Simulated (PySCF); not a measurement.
C3H10OZn at 9 levels of theory: results, times and hardware

C3H10OZn has 15 atoms, and is taken here as neutral and with spin multiplicity 1. A run at the CCSD(T)/def2-SVP level (137 basis functions) took 5.1 min in PySCF, on 2 threads of an Intel Xeon Platinum 8488C (Sapphire Rapids). Every run below took under ten minutes.

Neighbour distances: Zn–C 1.96 Å, C–O 1.42 Å, O–H 0.96 Å, C–H 1.09 to 1.10 Å. No bond of normal length joins C2H6Zn and CH4O, which come within 2.37 Å. Single points, computed with PySCF 2.14.0. Settings: density fitting. Each one ran with 2 threads of an Intel Xeon Platinum 8488C (Sapphire Rapids).

Method     Basis                       Energy (hartree)  Correlation energy (hartree)  HOMO–LUMO gap (eV)  Dipole (D)  Wall time  Notes
PBE-D4     def2-TZVPP (328 functions)  −1974.50463       –                             4.94                3.16        48 s
SVWN5      def2-TZVPP (328 functions)  −1970.44432       –                             4.97                3.19        41 s
r²SCAN-D4  def2-TZVPP (328 functions)  −1974.89532       –                             5.77                3.24        77 s
B3LYP-D4   def2-TZVPP (328 functions)  −1975.10191       –                             6.35                3.25        35 s
PBE0-D4    def2-TZVPP (328 functions)  −1974.54566       –                             6.90                3.24        31 s
ωB97M-V    def2-TZVPP (328 functions)  −1974.81740       –                             10.41               3.28        3.6 min
B2PLYP     def2-TZVPP (328 functions)  −1974.67184       –                             –                   –           47 s       9 frozen orbitals
MP2        def2-TZVPP (328 functions)  −1973.79185       −1.64837                      –                   –           12 s       9 frozen orbitals
CCSD(T)    def2-SVP (137 functions)    −1972.76050       −1.08359                      –                   –           5.1 min    9 frozen orbitals

At the same numerical settings on the same kind of machine, ωB97M-V/def2-TZVPP took about 4.4 times as long as PBE-D4/def2-TZVPP, B2PLYP/def2-TZVPP about as long and MP2/def2-TZVPP about 0.26 times. A ratio under one can come from fewer iterations or a quieter host. No ratio to PBE-D4/def2-TZVPP is drawn for CCSD(T)/def2-SVP, since the runs differ in settings.

The CCSD(T)/def2-SVP run was launched with:
    python input.py

Each time is the wall time of a single run on a host shared with other jobs, which makes it rough. The results hold for the settings shown, and need not be converged.
